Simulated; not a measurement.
# La2Os3: results and run times by method

The system is a crystal of composition La2Os3. A run at the r²SCAN level (5 atoms, 6×6×6 k mesh) finished in 41 s, on 1 thread of an Arm Neoverse N1. Every run below took under five minutes.

Cell: 5 atoms, space group R-3m, edges of 5.812 Å, angles of 52.9°, 23.13 Å³ per atom. Single points with forces and stress, run with an electronic-structure code. Settings: a 6×6×6 k mesh; no spin polarisation. Each run used 1 thread of an Arm Neoverse N1.
- PBE (plane waves to 420 eV with PAW; also bands on a path, DOS, Bader charges, populations and fields on a grid): 1.9 min; no gap, pressure 0.0 GPa, largest force 0.001 eV/Å
- r²SCAN (plane waves to 500 eV with PAW): 41 s; no gap, pressure −1.8 GPa, largest force 0.083 eV/Å

No ratio is drawn from the two times, since the runs differ in settings.

The r²SCAN run was launched with `dft run input.yaml --threads 1 --pin off --max-ram 2560MiB --backend cpu --events-out ev --progress --plain --runs-dir out`.

Each time is the wall time of a single run on a host shared with other jobs, which makes it rough. The times of the program are those of a development build of December 2026. Results belong to these settings; their convergence is not shown here.
